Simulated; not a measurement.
# What r²SCAN and HSE06 cost for SiNH2ClF

SiNH2ClF (SMILES [NH][SiH](F)Cl) has 6 atoms, and is taken here as neutral and with spin multiplicity 4, which need not be its ground state. A run at the HSE06-D4/def2-TZVPD level (184 basis functions) finished in 48 s, on 2 threads of an AMD EPYC 7R13 (Zen 3).

Neighbour distances include: Si–Cl 2.04 Å, Si–F 1.59 Å, Si–N 1.73 Å, Si–H 1.47 Å. Single points, run with an electronic-structure code. Settings: unrestricted. Each one ran with 2 threads of an AMD EPYC 7R13 (Zen 3).
- r²SCAN-D4 (def2-TZVPP, 174 functions; also forces): 52 s; energy −905.26603 hartree, dipole 1.72 D
- HSE06-D4 (def2-TZVPD, 184 functions): 48 s; energy −904.94377 hartree

No ratio is drawn from the two times, since the runs differ in settings.

The HSE06-D4/def2-TZVPD run was launched with `dft run in.yaml --threads 2 --pin off --events-out ev --progress --plain --max-ram 32768MiB --backend cpu`.

Times are wall-clock times, each measured once on a shared host, where other jobs can slow it. The program was a development build of December 2026, and later builds may differ in speed. Unless noted, its times include a search for a lower state from other starts. Results belong to these settings; their convergence is not shown here.
